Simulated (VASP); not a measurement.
# How long does PBE0 take for NaNH?

The system is a crystal of composition NaNH. A run at the PBE0 level (6 atoms, 4×4×2 k mesh) took 10 min in VASP, with 1 MPI rank on an Intel Xeon.

Cell: 6 atoms, space group P2_1/m, edges of 3.399, 3.501 and 5.952 Å, angles of 90°, 77.4° and 90°, 11.52 Å³ per atom. Single points with forces and stress, computed with VASP 6.6.1. Settings: no spin polarisation. Each one ran with 1 MPI rank on an Intel Xeon.
- PBE (plane waves to 600 eV with PAW (H, N, Na_pv); 8×7×5 mesh): 97 s; no gap, pressure 13.1 GPa, largest force 8.705 eV/Å
- PBE0 (plane waves to 520 eV with PAW (H, N, Na_pv); 4×4×2 mesh): 10 min; no gap, pressure 10.8 GPa, largest force 8.465 eV/Å

No cost ratio is given, since the runs differ in settings. The forces show that the atoms are well away from equilibrium. The time of PBE0 includes a first step with PBE, which took 15 s.

Each step of the PBE0 run was launched with `mpirun -np 1 vasp_std > vasp.out`.

Each time is the wall time of a single run on a shared host, where other jobs can slow it. The 4×4×2 mesh is coarse, and a denser one would cost more. Results belong to these settings; their convergence is not shown here.
